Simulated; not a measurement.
ZrHCl at 12 levels of theory: results, times and hardware

ZrHCl has 3 atoms, and is taken here with a charge of +1 and with spin multiplicity 4, which need not be its ground state. A run at the CCSD(T)/def2-QZVPP level (181 basis functions) finished in 53 s, on one NVIDIA H100 GPU and 2 threads of an AMD EPYC 7R13 (Zen 3). Every run below took under five minutes.

Neighbour distances: Zr–Cl 2.38 Å, Zr–H 1.93 Å. Single points, run with an electronic-structure code. Settings: unrestricted; core potential.

Method    Basis                       Energy (hartree)  Correlation energy (hartree)  Wall time  Hardware                                            Notes
PBE       def2-SVP (54 functions)     −507.12550        –                             27 s       1 thread, Arm Neoverse V2
revPBE    def2-SVP (54 functions)     −507.26464        –                             21 s       1 thread, Arm Neoverse V2
r²SCAN    def2-SVP (54 functions)     −507.30317        –                             74 s       1 thread, Arm Neoverse V2
HF        def2-SVP (54 functions)     −506.14996        –                             3.5 s      1 thread, Arm Neoverse V2
B3LYP     def2-SVP (54 functions)     −507.33713        –                             22 s       1 thread, Arm Neoverse V2
HSE06     def2-SVP (54 functions)     −507.13146        –                             26 s       1 thread, Arm Neoverse V2
ωB97M-V   def2-SVP (54 functions)     −507.18422        –                             58 s       1 thread, Arm Neoverse V2
B2PLYP    def2-SVP (54 functions)     −506.99763        –                             29 s       1 thread, Arm Neoverse V2                           9 frozen orbitals
MP2       def2-SVP (54 functions)     −506.31601        −0.16605                      6.0 s      1 thread, Arm Neoverse V2                           9 frozen orbitals
RPA@PBE   def2-SVP (54 functions)     −506.45466        −0.34765                      35 s       1 thread, Arm Neoverse V2                           9 frozen orbitals
CCSD(T)   def2-SVP (54 functions)     −506.33972        −0.18976                      32 s       1 thread, Arm Neoverse V2                           9 frozen orbitals
CCSD(T)   def2-QZVPP (181 functions)  −506.62133        −0.28481                      53 s       1 × NVIDIA H100 + 2 threads, AMD EPYC 7R13 (Zen 3)  9 frozen orbitals
CCSDT(Q)  def2-SVP (54 functions)     −506.34157        −0.19160                      85 s       1 thread, Arm Neoverse V2                           9 frozen orbitals

No ratio to PBE/def2-SVP is drawn for the higher levels, because of different hardware or settings or searches for a lower state. CCSDT(Q)/def2-SVP lies 1.85 millihartree below CCSD(T)/def2-SVP.

The CCSD(T)/def2-QZVPP run was launched with:
    dft run in.yaml --threads 2 --pin off --events-out ev --progress --plain --max-ram 24576MiB --backend cuda --devices 0, --max-vram 18GiB

Each time is the wall time of a single run on a shared host, where other jobs can slow it. Other jobs may have used the GPU too. The program was a development build of December 2026, and later builds may differ in speed. Unless noted, its times include a search for a lower state from other starts. The results hold for the settings shown, and need not be converged.
